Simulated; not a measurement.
# The cost of calculations on CH4FInS

CH4FInS has 8 atoms, and is taken here with a charge of +1 and with spin multiplicity 2. A run at the MP2/def2-mTZVPP level (126 basis functions) took 7.5 s, on 4 threads of an Intel Xeon Platinum 8259CL (Cascade Lake). Every run below took under five minutes.

Neighbour distances include: In–S 2.48 Å, C–S 1.88 Å, C–F 1.34 Å, In–H 1.58 to 1.85 Å. The geometry need not be a minimum. Single point with forces, run with an electronic-structure code. Settings: def2-mTZVPP (126 functions); unrestricted; scalar-relativistic; core potential. ωB97X-V took 66 s on 4 threads of an Intel Xeon Platinum 8259CL (Cascade Lake). Result: energy −729.31736 hartree.

Another geometry was used too. Neighbour distances include: In–S 2.51 Å, C–S 1.83 Å, C–F 1.40 Å, In–H 1.52 to 1.80 Å. The geometry need not be a minimum. Single point, computed with an electronic-structure code. Settings: def2-mTZVPP (126 functions); unrestricted; core potential. MP2 (no frozen orbitals) took 7.5 s on 4 threads of an Intel Xeon Platinum 8259CL (Cascade Lake). Result: energy −726.78810 hartree, correlation energy −0.69444 hartree.

The MP2 run was launched with `dft run in.yaml --threads 4 --pin off --events-out ev --progress --plain --max-ram 10444MiB`.

Times are wall-clock times, each measured once on a shared host, where other jobs can slow it. The program was a development build of December 2026, and later builds may differ in speed. Unless noted, its times include a search for a lower state from other starts. The results hold for the settings shown, and need not be converged.
